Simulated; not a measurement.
# How long does r²SCAN take for C2FIn?

C2FIn has 4 atoms, and is taken here with a charge of +1 and with spin multiplicity 2. A run at the r²SCAN-D4/def2-SVP level (68 basis functions) needed 9.1 s, on 1 thread of an Intel Xeon at 2.5 GHz (Skylake/Cascade Lake).

Neighbour distances: C–F 1.32 Å, C–C 1.19 Å. No bond of normal length joins C2F and In, which come within 2.72 Å. Single points, run with an electronic-structure code. Settings: unrestricted. Hardware for each run: 1 thread of an Intel Xeon at 2.5 GHz (Skylake/Cascade Lake).
- r²SCAN-D4 (def2-SVP, 68 functions; no search from other starts; core potential): 9.1 s; energy −365.56853 hartree
- HF (STO-3G, 42 functions): 14 s; energy −5855.37934 hartree

No ratio is drawn from the two times, since the runs differ in settings. ⟨S²⟩ of the unrestricted determinant reaches 1.21, against 0.75 for a pure spin state. A busy host probably lengthened the runs of r²SCAN-D4/def2-SVP and HF/STO-3G.

The r²SCAN-D4/def2-SVP run was launched with `dft run input.yaml --threads 1 --pin off --max-ram 2610MiB --events-out events.jsonl --progress --plain --runs-dir runs`.

Each time is the wall time of a single run on a host shared with other jobs, which makes it rough. The program was a development build of December 2026, and later builds may differ in speed. Unless noted, its times include a search for a lower state from other starts. The results hold for the settings shown, and need not be converged.
